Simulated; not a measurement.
# C6H18S3Sn3: results and run times by method

C6H18S3Sn3 has 30 atoms, and is taken here with a charge of −1 and with spin multiplicity 2. A run at the PBE0-D4/def2-TZVP level (555 basis functions) finished in 16 s, on one NVIDIA H100 GPU and 2 threads of an AMD EPYC 7R13 (Zen 3), building on an earlier run. Every run below took under a minute.

Neighbour distances: Sn–Sn 3.45 Å, Sn–S 2.41 to 2.72 Å, Sn–C 2.19 to 2.22 Å, C–H 1.11 Å. Single points, run with an electronic-structure code. Settings: def2-TZVP (555 functions); unrestricted; no search from other starts; density fitting; core potential; started from an earlier run. Hardware for each run: one NVIDIA H100 GPU and 2 threads of an AMD EPYC 7R13 (Zen 3).

| Method | Energy (hartree) | Wall time |
| --- | --- | --- |
| PBE-D4 | −2076.49456 | 15 s |
| PBE0-D4 | −2076.65631 | 16 s |

No ratio is drawn from the two times, because of a start from an earlier run. The highest filled level lies above zero in at least one run, where the extra charge is then held only by the finite basis.

The PBE0-D4 run was launched with `dft run in.yaml --threads 2 --pin off --events-out ev --progress --plain --max-ram 32768MiB --backend cuda --devices 0, --max-vram 18GiB`.

Times are wall-clock times, each measured once on a shared host, where other jobs can slow it. Other jobs may have used the GPU too. The times of the program are those of a development build of December 2026. The results hold for the settings shown, and need not be converged.
